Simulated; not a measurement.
The cost of calculations on CH7BInN

CH7BInN has 11 atoms, and is taken here as neutral and with spin multiplicity 1. A run at the r²SCAN-D4/def2-SVP level (103 basis functions) needed 1.7 s, on 2 threads of an Arm Neoverse V2. Every run below took under ten seconds.

Neighbour distances include: In–C 2.45 Å, B–C 1.48 Å, N–H 1.02 Å, C–H 1.10 Å. No bond of normal length joins CH4BIn and NH3, which come within 1.99 Å. Single points, run with an electronic-structure code. Each run used 2 threads of an Arm Neoverse V2.

Method     Basis                     Energy (hartree)  Wall time  Notes
r²SCAN-D4  def2-SVP (103 functions)  −311.95212        1.7 s      no search from other starts; core potential
HF         STO-3G (49 functions)     −5802.40498       0.34 s

No ratio is drawn from the two times, since the runs differ in settings.

The r²SCAN-D4/def2-SVP run was launched with:
    dft run input.yaml --threads 2 --pin off --max-ram 4350MiB --events-out events.jsonl --progress --plain --runs-dir runs

Each time is the wall time of a single run on a host shared with other jobs, which makes it rough. The times of the program are those of a development build of December 2026. Unless noted, its times include a search for a lower state from other starts. The results hold for the settings shown, and need not be converged.
